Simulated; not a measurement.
# Mg4O4 at 4 levels of theory: results, times and hardware

Mg4O4 has 8 atoms, and is taken here with a charge of +1 and with spin multiplicity 2. A run at the CCSD(T)/def2-SVP level (128 basis functions) needed 3.7 min, on 4 threads of an Arm Neoverse V2, building on an earlier run. Every run below took under five minutes.

Neighbour distances: Mg–Mg 3.16 Å, Mg–O 1.84 Å. Single points, computed with an electronic-structure code. Settings: unrestricted; no search from other starts. Hardware for each run: 4 threads of an Arm Neoverse V2.
- PBE-D4 (def2-TZVP, 252 functions; started from an earlier run): 15 s; energy −1100.56473 hartree
- r²SCAN-D4 (def2-TZVP, 252 functions; started from an earlier run): 38 s; energy −1101.11685 hartree
- PBE0-D4 (def2-TZVP, 252 functions): 71 s; energy −1100.58627 hartree
- CCSD(T) (def2-SVP, 128 functions; 8 frozen orbitals; started from an earlier run): 3.7 min; energy −1098.24021 hartree, correlation energy −0.88536 hartree

No ratio to PBE-D4/def2-TZVP is drawn for r²SCAN-D4/def2-TZVP, PBE0-D4/def2-TZVP or CCSD(T)/def2-SVP, because of different settings or a start from an earlier run.

The CCSD(T)/def2-SVP run was launched with `dft run in.yaml --threads 4 --pin off --events-out ev --progress --plain --max-ram 4787MiB`.

Times are wall-clock times, each measured once on a host shared with other jobs, which makes it rough. The program was a development build of December 2026, and later builds may differ in speed. Results belong to these settings; their convergence is not shown here.
